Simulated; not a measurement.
# CH2F3Ga at 11 levels of theory: results, times and hardware

CH2F3Ga has 7 atoms, and is taken here as neutral and with spin multiplicity 1. A run at the CCSD(T)/def2-TZVPP level (200 basis functions) took 2.0 min, on 4 threads of an Arm Neoverse V1, building on an earlier run.

Neighbour distances: Ga–C 2.01 Å, C–F 1.35 to 1.36 Å, Ga–H 1.56 Å. Single points, run with an electronic-structure code. Settings: no search from other starts. Each run used 4 threads of an Arm Neoverse V1.

| Method | Basis | Energy (hartree) | Correlation energy (hartree) | HOMO–LUMO gap (eV) | Wall time | Notes |
| --- | --- | --- | --- | --- | --- | --- |
| LDA | def2-TZVP (184 functions) | −2258.54170 | – | 4.05 | 0.85 s | started from an earlier run |
| PBE-D4 | def2-TZVP (184 functions) | −2263.20298 | – | 4.16 | 1.6 s | started from an earlier run |
| r²SCAN-D4 | def2-TZVP (184 functions) | −2263.66683 | – | 4.76 | 3.2 s | started from an earlier run |
| HF | 6-31G (67 functions) | −2260.13382 | – | 12.78 | 0.35 s |  |
| B3LYP-D4 | def2-TZVP (184 functions) | −2263.87773 | – | 5.92 | 2.3 s | started from an earlier run |
| HSE06-D4 | def2-TZVP (184 functions) | −2263.22479 | – | 5.65 | 2.6 s | started from an earlier run |
| PBE0-D4 | def2-TZVP (184 functions) | −2263.23944 | – | 6.43 | 2.2 s | started from an earlier run |
| B2PLYP | def2-TZVP (184 functions) | −2263.25992 | – | – | 10 s | 13 frozen orbitals; started from an earlier run; also forces |
| MP2 | def2-TZVP (184 functions) | −2261.84721 | −1.12536 | – | 2.0 s | 13 frozen orbitals; started from an earlier run |
| RPA@PBE | def2-TZVP (184 functions) | −2262.34488 | −1.70911 | – | 3.6 s | 13 frozen orbitals; started from an earlier run |
| CCSD(T) | def2-TZVPP (200 functions) | −2261.90067 | −1.17856 | – | 2.0 min | 13 frozen orbitals; started from an earlier run |

No ratio to PBE-D4/def2-TZVP is drawn for the higher levels, because of different settings or a start from an earlier run.

The CCSD(T)/def2-TZVPP run was launched with `dft run in.yaml --threads 4 --pin off --events-out ev --progress --plain --max-ram 3916MiB`.

Times are wall-clock times, each measured once on a host shared with other jobs, which makes it rough. The program was a development build of December 2026, and later builds may differ in speed. Results belong to these settings; their convergence is not shown here.
